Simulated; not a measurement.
# The cost of calculations on CuSiAsH6

CuSiAsH6 has 9 atoms, and is taken here as neutral and with spin multiplicity 3, which need not be its ground state. A run at the PBE0-D4/def2-TZVP level (166 basis functions) needed 17 s, on 4 threads of an Arm Neoverse V2.

Neighbour distances: Cu–As 2.36 Å, Cu–Si 2.29 Å, As–H 1.51 Å, Si–H 1.51 Å. Single points, run with an electronic-structure code. Settings: def2-TZVP (166 functions); unrestricted; no search from other starts. Hardware for each run: 4 threads of an Arm Neoverse V2.
- PBE-D4 (started from an earlier run): 8.5 s; energy −4168.63500 hartree
- r²SCAN-D4 (started from an earlier run): 25 s; energy −4169.32119 hartree
- PBE0-D4: 17 s; energy −4168.72175 hartree

No ratio to PBE-D4 is drawn for r²SCAN-D4 or PBE0-D4, because of different settings or a start from an earlier run.

The PBE0-D4 run was launched with `dft run in.yaml --threads 4 --pin off --events-out ev --progress --plain --max-ram 3916MiB`.

Times are wall-clock times, each measured once on a shared host, where other jobs can slow it. The times of the program are those of a development build of December 2026. Results belong to these settings; their convergence is not shown here.
